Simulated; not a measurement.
Timings for MoNCl3: PBE, CCSD(T) and more

MoNCl3 has 5 atoms, and is taken here as neutral and with spin multiplicity 1. A run at the CCSD(T)/def2-TZVP level (182 basis functions) needed 87 s, on 4 threads of an Arm Neoverse V1, building on an earlier run. Every run below took under five minutes.

Neighbour distances: Mo–Cl 2.27 Å, Mo–N 1.62 Å. Single points, run with an electronic-structure code. Settings: no search from other starts. Each one ran with 4 threads of an Arm Neoverse V1.

Method      Basis                      Energy (hartree)  Correlation energy (hartree)  HOMO–LUMO gap (eV)  Dipole (D)  Wall time  Notes
BLYP-D4     def2-TZVP (182 functions)  −1503.80290       –                             3.05                –           2.1 s      core potential; started from an earlier run
PBE-D4      def2-TZVP (182 functions)  −1503.23634       –                             3.10                1.25        2.3 s      core potential; started from an earlier run; also forces
r²SCAN-D4   def2-TZVP (182 functions)  −1503.73366       –                             3.41                –           5.0 s      core potential; started from an earlier run
HF          STO-3G (59 functions)      −5353.67494       –                             12.38               –           0.40 s
LC-ωPBE     def2-TZVP (182 functions)  −1503.36176       –                             10.02               –           2.8 s      core potential; started from an earlier run
PBE0-D4     def2-TZVP (182 functions)  −1503.27176       –                             5.16                –           3.0 s      core potential; started from an earlier run
r²SCAN0-D4  def2-TZVP (182 functions)  −1503.63419       –                             5.38                –           6.0 s      core potential; started from an earlier run
B2PLYP      def2-TZVP (182 functions)  −1503.27885       –                             –                   –           4.5 s      16 frozen orbitals; core potential; started from an earlier run
RPA@PBE     def2-TZVP (182 functions)  −1502.41437       −1.85627                      –                   –           4.4 s      16 frozen orbitals; core potential; started from an earlier run
CCSD(T)     def2-TZVP (182 functions)  −1501.96387       −1.32406                      –                   –           87 s       16 frozen orbitals; core potential; started from an earlier run

No ratio to PBE-D4/def2-TZVP is drawn for the higher levels, since the runs differ in settings.

The CCSD(T)/def2-TZVP run was launched with:
    dft run in.yaml --threads 4 --pin off --events-out ev --progress --plain --max-ram 3916MiB

Times are wall-clock times, each measured once on a host shared with other jobs, which makes it rough. The program was a development build of December 2026, and later builds may differ in speed. Results belong to these settings; their convergence is not shown here.
